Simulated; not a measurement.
C3H10Si2: results and run times by method

C3H10Si2 (SMILES C=C([SiH3])[SiH2]C) has 15 atoms, and is taken here as neutral and with spin multiplicity 1. A run at the CCSD(T)/def2-TZVPP level (317 basis functions) needed 17 min, on 4 threads of an Arm Neoverse V2.

Neighbour distances: Si–C 1.86 to 1.87 Å, C–C 1.34 Å, Si–H 1.49 Å, C–H 1.09 Å. Single points, run with an electronic-structure code. Each one ran with 4 threads of an Arm Neoverse V2.

Method     Basis                       Energy (hartree)  Correlation energy (hartree)  HOMO–LUMO gap (eV)  Dipole (D)  Wall time  Notes
LDA        def2-TZVPP (317 functions)  −695.87607        –                             5.01                –           1.8 s
BLYP-D4    def2-TZVPP (317 functions)  −699.31133        –                             5.08                –           2.9 s
B97M-V     def2-TZVPP (317 functions)  −699.22389        –                             5.53                –           12 s
r²SCAN-D4  def2-TZVPP (317 functions)  −699.23764        –                             5.49                0.76        6.5 s      also forces
HSE06-D4   def2-TZVPP (317 functions)  −698.95577        –                             6.40                –           4.7 s
PBE0-D4    def2-TZVPP (317 functions)  −698.97772        –                             7.18                –           4.4 s
ωB97X-V    def2-TZVPP (317 functions)  −699.24229        –                             11.71               –           11 s
PBE-QIDH   def2-TZVPP (317 functions)  −698.78138        –                             –                   –           8.0 s      13 frozen orbitals
MP2        def2-QZVPP (611 functions)  −698.17747        −0.80730                      –                   –           42 s       13 frozen orbitals
RPA@PBE    def2-TZVPP (317 functions)  −698.64206        −1.35815                      –                   –           8.0 s      13 frozen orbitals
CCSD(T)    def2-TZVPP (317 functions)  −698.20648        −0.85988                      –                   –           17 min     13 frozen orbitals

With matching settings and hardware, PBE-QIDH/def2-TZVPP took about 4.6 times as long as LDA/def2-TZVPP, RPA@PBE/def2-TZVPP about 4.6 times and CCSD(T)/def2-TZVPP about 580 times. No ratio to LDA/def2-TZVPP is drawn for r²SCAN-D4/def2-TZVPP or MP2/def2-QZVPP, since the runs differ in settings.

The CCSD(T)/def2-TZVPP run was launched with:
    dft run in.yaml --threads 4 --pin off --events-out ev --progress --plain --max-ram 10444MiB

Times are wall-clock times, each measured once on a shared host, where other jobs can slow it. The times of the program are those of a development build of December 2026. Unless noted, its times include a search for a lower state from other starts. Results belong to these settings; their convergence is not shown here.
